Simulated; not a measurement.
# How long does CCSD(T) take for C5H6N2Si?

C5H6N2Si (SMILES C#Cc1cnn([SiH3])c1) has 14 atoms, and is taken here as neutral and with spin multiplicity 1. A run at the CCSD(T)/def2-SVP level (146 basis functions) needed 84 s, on 2 threads of an Intel Xeon at 2.5 GHz (Skylake/Cascade Lake). Every run below took under five minutes.

Neighbour distances include: Si–N 1.80 Å, N–N 1.37 Å, C–N 1.33 to 1.37 Å, C–C 1.23 to 1.44 Å. Single points, run with an electronic-structure code. Each run used 2 threads of an Intel Xeon at 2.5 GHz (Skylake/Cascade Lake).
- MP2 (def2-TZVPP, 343 functions; 12 frozen orbitals): 45 s; energy −592.00349 hartree, correlation energy −1.29968 hartree
- CCSD(T) (def2-SVP, 146 functions; 12 frozen orbitals): 84 s; energy −591.42352 hartree, correlation energy −1.16043 hartree

No ratio is drawn from the two times, since the runs differ in settings.

Another geometry was used too. Neighbour distances include: Si–N 1.76 Å, N–N 1.35 Å, C–N 1.31 to 1.35 Å, C–C 1.20 to 1.42 Å. Single point, run with an electronic-structure code. Settings: def2-SVP (146 functions); no search from other starts. r²SCAN-D4 took 5.7 s on 2 threads of an Intel Xeon at 2.5 GHz (Skylake/Cascade Lake). Result: energy −592.54204 hartree, HOMO–LUMO gap 4.84 eV.

The CCSD(T)/def2-SVP run was launched with `dft run input.yaml --threads 2 --pin off --max-ram 5220MiB --events-out events.jsonl --progress --plain --runs-dir runs`.

Each time is the wall time of a single run on a host shared with other jobs, which makes it rough. The program was a development build of December 2026, and later builds may differ in speed. Unless noted, its times include a search for a lower state from other starts. The results hold for the settings shown, and need not be converged.
